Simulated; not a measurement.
# Timings for AgIn2: PBE and r²SCAN

The system is a crystal of composition AgIn2. A relaxation of cell and atoms at the r²SCAN level (6 atoms, 8×8×8 k mesh) took 4.3 min, on 1 thread of an Arm Neoverse V2.

Starting cell: 6 atoms, space group I4/mcm, edges of 5.607 Å, angles of 104.5°, 104.5° and 120°, 22.03 Å³ per atom. Relaxations of cell and atoms, computed with an electronic-structure code. Settings: no spin polarisation. Each run used 1 thread of an Arm Neoverse V2.

| Method | Basis | k mesh | Relaxed volume (Å³/atom) | Gap (eV) | Wall time | Notes |
| --- | --- | --- | --- | --- | --- | --- |
| PBE | PAW, 420 eV | 4×4×4 | 23.67 | none | 24 s |  |
| r²SCAN | PAW, 500 eV | 8×8×8 | 22.45 | none | 4.3 min | also fields on a grid |

No cost ratio is given, since the runs differ in settings.

The r²SCAN run was launched with `dft run input.yaml --threads 1 --pin off --max-ram 2560MiB --backend cpu --events-out ev --progress --plain --runs-dir out`.

Times are wall-clock times, each measured once on a shared host, where other jobs can slow it. The program was a development build of December 2026, and later builds may differ in speed. Results belong to these settings; their convergence is not shown here.
